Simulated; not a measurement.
# How long does CAM-B3LYP take for MoH3O3Cl2F?

MoH3O3Cl2F (SMILES [OH][Mo]([OH])([OH])([F])([Cl])[Cl]) has 10 atoms, and is taken here as neutral and with spin multiplicity 3, which need not be its ground state. A run at the CAM-B3LYP-D4/def2-mTZVP level (177 basis functions) needed 21 s, on 4 threads of an Arm Neoverse V2.

Neighbour distances: Mo–Cl 2.56 Å, Mo–F 1.76 Å, Mo–O 1.71 to 1.89 Å, O–H 0.96 Å. Single points, run with an electronic-structure code. Settings: unrestricted. Each run used 2 threads of an AMD EPYC 7R43 (Zen 3).
- r²SCAN-D4 (def2-SVP, 138 functions; no search from other starts; core potential): 18 s; energy −1315.32192 hartree
- HF (STO-3G, 68 functions): 42 s; energy −5166.55443 hartree

No cost ratio is given, since the runs differ in settings.

Another geometry was used too. Neighbour distances: Mo–Cl 2.33 to 2.36 Å, Mo–F 1.87 Å, Mo–O 1.84 to 1.85 Å, O–H 0.96 to 0.97 Å. Single point, computed with an electronic-structure code. Settings: def2-mTZVP (177 functions); unrestricted; density fitting; core potential. CAM-B3LYP-D4 took 21 s on 4 threads of an Arm Neoverse V2. Result: energy −1316.03902 hartree.

The CAM-B3LYP-D4/def2-mTZVP run was launched with `dft run in.yaml --threads 4 --pin off --events-out ev --progress --plain --max-ram 11315MiB`.

Each time is the wall time of a single run on a host shared with other jobs, which makes it rough. The program was a development build of December 2026, and later builds may differ in speed. Unless noted, its times include a search for a lower state from other starts. Results belong to these settings; their convergence is not shown here.
